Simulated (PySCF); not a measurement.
How long does PBE0 take for C4H8O2?

C4H8O2 (SMILES COC1COC1) has 14 atoms, and is taken here as neutral and with spin multiplicity 1. An NMR calculation at the PBE0/pcSseg-1 level (142 basis functions) finished in 19 s in PySCF, on 1 thread of an Arm Neoverse N1. Every run below took under a minute.

Neighbour distances: C–O 1.40 to 1.43 Å, C–C 1.53 to 1.54 Å, C–H 1.09 to 1.10 Å. NMR calculations, computed with PySCF 2.14.0 (with in-house routines). Settings: density fitting.

Method  Basis                     Mean C shielding (ppm)  Mean H shielding (ppm)  HOMO–LUMO gap (eV)  Wall time  Hardware                   Notes
BLYP    6-31G (70 functions)      120.5                   28.68                   6.25                9.4 s      1 thread, Arm Neoverse V1
PBE0    pcSseg-1 (142 functions)  112.4                   27.49                   8.48                19 s       1 thread, Arm Neoverse N1  also field gradients

No ratio is drawn from the two times, since the runs differ in hardware and settings.

Times are wall-clock times, each measured once on a host shared with other jobs, which makes it rough. Results belong to these settings; their convergence is not shown here.
